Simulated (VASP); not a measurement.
Timings for RbRuO3: PBE, r²SCAN and more

The system is a crystal of composition RbRuO3. A run at the r²SCAN level (10 atoms, 5×5×5 k mesh) needed 13 min in VASP, with 1 MPI rank on an Intel Xeon Platinum 8375C (Ice Lake).

Cell: 5 atoms, space group Pm-3m, edges of 3.979 Å, angles of 90°, 12.60 Å³ per atom. Single points with fields on a grid, computed with VASP 6.6.1. Settings: plane waves to 600 eV with PAW (O, Rb_sv, Ru_pv); no spin polarisation.

Method  k mesh  Gap (eV)  Pressure (GPa)  Wall time  Hardware
LDA     6×6×6   none      −13.2           17 s       1 MPI rank, Intel Xeon Platinum 8488C (Sapphire Rapids)
PBE     7×7×7   none      −1.7            23 s       1 MPI rank, AMD EPYC 7R13 (Zen 3)

No cost ratio is given, since the runs differ in hardware and settings.

Another cell: 10 atoms, space group Pm-3m, edges of 5.561 Å, angles of 60°, 12.16 Å³ per atom. Single point with populations, computed with VASP 6.6.1. Settings: plane waves to 660 eV with PAW (O, Rb_sv, Ru_pv); a 5×5×5 k mesh; spin-polarised. r²SCAN took 13 min with 1 MPI rank on an Intel Xeon Platinum 8375C (Ice Lake). Result: no gap, pressure −0.5 GPa, net moment 0.96 μB.

The time of r²SCAN includes a first step with PBE, which took 4.4 min.

Each step of the r²SCAN run was launched with:
    mpirun -np 1 vasp_std > vasp.out

Each time is the wall time of a single run on a host shared with other jobs, which makes it rough. The results hold for the settings shown, and need not be converged.
